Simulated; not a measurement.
# C5H7NOSi: results and run times by method

C5H7NOSi (SMILES NC1=C(C=O)C=C[SiH2]1) has 15 atoms, and is taken here as neutral and with spin multiplicity 1. A run at the CCSD(T)/def2-SVP level (151 basis functions) needed 88 s, on 2 threads of an Arm Neoverse V2.

Neighbour distances include: Si–C 1.86 to 1.92 Å, C–O 1.25 Å, C–N 1.34 Å, C–C 1.37 to 1.47 Å. Single points, computed with an electronic-structure code. Each run used 2 threads of an Arm Neoverse V2.

| Method | Basis | Energy (hartree) | Correlation energy (hartree) | Wall time | Notes |
| --- | --- | --- | --- | --- | --- |
| MP2 | def2-TZVPP (357 functions) | −613.10156 | −1.34416 | 28 s | 12 frozen orbitals |
| CCSD(T) | def2-SVP (151 functions) | −612.48318 | −1.19362 | 88 s | 12 frozen orbitals |

No ratio is drawn from the two times, since the runs differ in settings.

Another geometry was used too. Neighbour distances include: Si–C 1.87 to 1.91 Å, C–O 1.23 Å, C–N 1.33 Å, C–C 1.34 to 1.45 Å. Single point, run with an electronic-structure code. Settings: def2-SVP (151 functions); no search from other starts. r²SCAN-D4 took 5.1 s on 2 threads of an Arm Neoverse V2. Result: energy −613.65222 hartree, HOMO–LUMO gap 2.69 eV.

The CCSD(T)/def2-SVP run was launched with `dft run input.yaml --threads 2 --pin off --max-ram 5220MiB --events-out events.jsonl --progress --plain --runs-dir runs`.

Times are wall-clock times, each measured once on a shared host, where other jobs can slow it. The times of the program are those of a development build of December 2026. Unless noted, its times include a search for a lower state from other starts. The results hold for the settings shown, and need not be converged.
